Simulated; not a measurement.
# CH2OTe: results and run times by method

CH2OTe (SMILES [C-]#[O+].[TeH2]) has 5 atoms, and is taken here as neutral and with spin multiplicity 1. A run at the CCSD(T)/def2-TZVPPD level (170 basis functions) took 56 s, on 2 threads of an Arm Neoverse V1.

Neighbour distances: C–O 1.12 Å, Te–H 1.66 Å. No bond of normal length joins CO and H2Te, which come within 3.58 Å. Single points, computed with an electronic-structure code. Settings: core potential. Hardware for each run: 2 threads of an Arm Neoverse V1.

| Method | Basis | Energy (hartree) | Correlation energy (hartree) | Wall time | Notes |
| --- | --- | --- | --- | --- | --- |
| BLYP-D4 | def2-TZVPPD (170 functions) | −382.51014 | – | 2.0 s |  |
| PBE-D4 | def2-TZVPPD (170 functions) | −382.43668 | – | 1.7 s |  |
| B97M-V | def2-TZVPPD (170 functions) | −382.54336 | – | 7.0 s |  |
| r²SCAN-D4 | def2-TZVPPD (170 functions) | −382.61392 | – | 3.3 s |  |
| B3LYP-D4 | def2-TZVPPD (170 functions) | −382.67255 | – | 2.8 s |  |
| HSE06-D4 | def2-TZVPPD (170 functions) | −382.44561 | – | 2.8 s |  |
| ωB97M-V | def2-TZVPPD (170 functions) | −382.51308 | – | 8.5 s |  |
| B2PLYP | def2-TZVPPD (170 functions) | −382.32173 | – | 4.6 s | 6 frozen orbitals |
| MP2 | def2-QZVPPD (286 functions) | −381.96498 | −1.01954 | 9.0 s | 6 frozen orbitals |
| CCSD(T) | def2-TZVPPD (170 functions) | −381.79398 | −0.85509 | 56 s | 6 frozen orbitals |

At the same numerical settings on the same kind of machine, ωB97M-V/def2-TZVPPD took about 5.0 times as long as PBE-D4/def2-TZVPPD, B2PLYP/def2-TZVPPD about 2.7 times and CCSD(T)/def2-TZVPPD about 32 times. No ratio to PBE-D4/def2-TZVPPD is drawn for MP2/def2-QZVPPD, since the runs differ in settings.

The CCSD(T)/def2-TZVPPD run was launched with `dft run in.yaml --threads 2 --pin off --events-out ev --progress --plain --max-ram 5222MiB`.

Each time is the wall time of a single run on a host shared with other jobs, which makes it rough. The program was a development build of December 2026, and later builds may differ in speed. Unless noted, its times include a search for a lower state from other starts. The results hold for the settings shown, and need not be converged.
